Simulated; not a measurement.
Ti3Nb at 3 levels of theory: results, times and hardware

The system is a crystal of composition Ti3Nb. A relaxation of cell and atoms at the r²SCAN level (4 atoms, 7×7×7 k mesh) needed 13 s, on 2 threads of an Arm Neoverse V1.

Starting cell: 4 atoms, space group Pm-3m, edges of 4.133 Å, angles of 90°, 17.66 Å³ per atom. Relaxations of cell and atoms, computed with an electronic-structure code. Settings: a 7×7×7 k mesh; no spin polarisation. Each run used 2 threads of an Arm Neoverse V1.

Method  Basis        Relaxed volume (Å³/atom)  Gap (eV)  Wall time
PBE     PAW, 420 eV  17.61                     none      6.5 s
PBEsol  PAW, 420 eV  16.93                     none      7.9 s
r²SCAN  PAW, 500 eV  17.57                     none      13 s

No ratio to PBE is drawn for r²SCAN, since the runs differ in settings.

The r²SCAN run was launched with:
    dft run input.yaml --threads 2 --pin off --max-ram 5632MiB --backend cpu --events-out ev --progress --plain --runs-dir out

Times are wall-clock times, each measured once on a host shared with other jobs, which makes it rough. The times of the program are those of a development build of December 2026. The results hold for the settings shown, and need not be converged.
